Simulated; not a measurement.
# CH4AlLiSn: results and run times by method

CH4AlLiSn has 8 atoms, and is taken here as neutral and with spin multiplicity 1. A run at the r²SCAN-D4/def2-SVP level (87 basis functions) finished in 1.6 s, on 2 threads of an Arm Neoverse V2.

Neighbour distances include: Sn–C 2.17 Å, Al–C 1.94 Å, Li–Al 2.85 Å, Li–C 2.00 Å. Single points, run with an electronic-structure code. Each one ran with 2 threads of an Arm Neoverse V2.
- r²SCAN-D4 (def2-SVP, 87 functions; no search from other starts; core potential): 1.6 s; energy −504.61658 hartree
- HF (STO-3G, 50 functions): 0.32 s; energy −6249.27798 hartree

No ratio is drawn from the two times, since the runs differ in settings.

The r²SCAN-D4/def2-SVP run was launched with `dft run input.yaml --threads 2 --pin off --max-ram 4350MiB --events-out events.jsonl --progress --plain --runs-dir runs`.

Each time is the wall time of a single run on a host shared with other jobs, which makes it rough. The program was a development build of December 2026, and later builds may differ in speed. Unless noted, its times include a search for a lower state from other starts. The results hold for the settings shown, and need not be converged.
